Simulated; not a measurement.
# What PBE and CCSD(T) cost for C2H2AlNa

C2H2AlNa has 6 atoms, and is taken here as neutral and with spin multiplicity 1. A run at the CCSD(T)/def2-TZVPP level (164 basis functions) took 40 s, on 2 threads of an Arm Neoverse V1.

Neighbour distances include: Na–Al 2.79 Å, Al–C 2.02 Å, Na–C 2.59 to 2.86 Å, C–C 1.22 Å. Single points, run with an electronic-structure code. Settings: def2-TZVPP (164 functions). Each one ran with 2 threads of an Arm Neoverse V1.
- PBE-D4: 2.4 s; energy −481.74002 hartree
- r²SCAN-D4: 5.5 s; energy −481.98620 hartree
- B3LYP-D4: 3.4 s; energy −482.14040 hartree
- PBE0-D4: 2.9 s; energy −481.77952 hartree, HOMO–LUMO gap 3.06 eV
- ωB97M-V: 12 s; energy −482.03022 hartree
- CCSD(T) (8 frozen orbitals): 40 s; energy −481.23433 hartree, correlation energy −0.60058 hartree

On like hardware and at like settings, r²SCAN-D4 took about 2.3 times as long as PBE-D4, ωB97M-V about 5.1 times and CCSD(T) about 17 times.

The CCSD(T) run was launched with `dft run in.yaml --threads 2 --pin off --events-out ev --progress --plain --max-ram 4352MiB`.

Times are wall-clock times, each measured once on a host shared with other jobs, which makes it rough. The program was a development build of December 2026, and later builds may differ in speed. Unless noted, its times include a search for a lower state from other starts. The results hold for the settings shown, and need not be converged.
